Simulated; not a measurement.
# Ga16GeN15 at 3 levels of theory: results, times and hardware

The system is a supercell of composition Ga16GeN15. A run at the HSE06 level (32 atoms, 1×1×1 shifted k mesh) took 2.0 min, on 8 threads of an Arm Neoverse V1, building on an earlier run. Every run below took under five minutes.

Cell: 32 atoms, edges of 6.437, 6.437 and 10.487 Å, angles of 90°, 90° and 120°, 11.76 Å³ per atom. Single points with forces, run with an electronic-structure code. Settings: a 1×1×1 shifted k mesh; spin-polarised; total moment held. Hardware for each run: 8 threads of an Arm Neoverse V1.
- PBE (plane waves to 550 eV with PAW (an earlier set)): 10 s; gap 0.49 eV, largest force 0.018 eV/Å, net moment 1.00 μB
- r²SCAN (plane waves to 500 eV with PAW (an earlier set)): 14 s; gap 0.74 eV, largest force 0.131 eV/Å, net moment 1.00 μB
- HSE06 (plane waves to 420 eV with PAW (an earlier set); started from an earlier run; also populations, field gradients and analysis of states): 2.0 min; gap 1.42 eV, largest force 0.168 eV/Å, net moment 1.00 μB

No ratio to PBE is drawn for r²SCAN or HSE06, since the runs differ in settings. At one k point in this cell, the results of HSE06 may be off.

The HSE06 run was launched with `dft run input.yaml --threads 8 --pin off --max-ram 18841MiB --backend cpu --events-out ev --progress --plain --runs-dir out`.

Times are wall-clock times, each measured once on a host shared with other jobs, which makes it rough. The program was a development build of December 2026, and later builds may differ in speed. With spin, its times can include a search for a lower state. Gaps lie between the cell's highest filled and lowest empty level on the k mesh. The 1×1×1 mesh is coarse, and a denser one would cost more. The results hold for the settings shown, and need not be converged.
